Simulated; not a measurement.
How long does CCSD(T) take for B3P2?

B3P2 has 5 atoms, and is taken here with a charge of +1 and with spin multiplicity 1. A run at the CCSD(T)/def2-TZVPP level (177 basis functions) finished in 4.5 s, on 4 threads of an AMD EPYC 9R45 (Zen 5), building on an earlier run.

Neighbour distances: P–P 2.21 Å, B–P 1.81 to 2.36 Å, B–B 1.56 to 1.81 Å. Single points, run with an electronic-structure code. Settings: no search from other starts. Hardware for each run: 4 threads of an AMD EPYC 9R45 (Zen 5).

Method     Basis                       Energy (hartree)  Correlation energy (hartree)  HOMO–LUMO gap (eV)  Wall time  Notes
PBE-D4     def2-TZVP (167 functions)   −756.43238        –                             1.50                0.45 s     started from an earlier run
B97M-V     def2-TZVP (167 functions)   −756.72041        –                             1.72                1.2 s      started from an earlier run
r²SCAN-D4  def2-TZVP (167 functions)   −756.74353        –                             1.65                0.95 s     started from an earlier run; also forces
HF         6-31G (53 functions)        −754.88155        –                             7.68                0.15 s
B3LYP-D4   6-31G (53 functions)        −756.70451        –                             2.65                0.25 s
PBE0-D4    def2-TZVP (167 functions)   −756.48303        –                             3.05                0.65 s     started from an earlier run
PBE-QIDH   def2-TZVP (167 functions)   −756.27658        –                             –                   1.0 s      13 frozen orbitals; started from an earlier run
MP2        def2-TZVP (167 functions)   −755.64536        −0.54835                      –                   0.60 s     13 frozen orbitals; started from an earlier run
RPA@PBE    def2-TZVP (167 functions)   −755.96203        −0.91929                      –                   1.4 s      13 frozen orbitals; started from an earlier run
CCSD(T)    def2-TZVPP (177 functions)  −755.71802        −0.62090                      –                   4.5 s      13 frozen orbitals; started from an earlier run

No ratio to PBE-D4/def2-TZVP is drawn for the higher levels, because of different settings or a start from an earlier run.

The CCSD(T)/def2-TZVPP run was launched with:
    dft run in.yaml --threads 4 --pin off --events-out ev --progress --plain --max-ram 4787MiB

Times are wall-clock times, each measured once on a shared host, where other jobs can slow it. The times of the program are those of a development build of December 2026. Results belong to these settings; their convergence is not shown here.
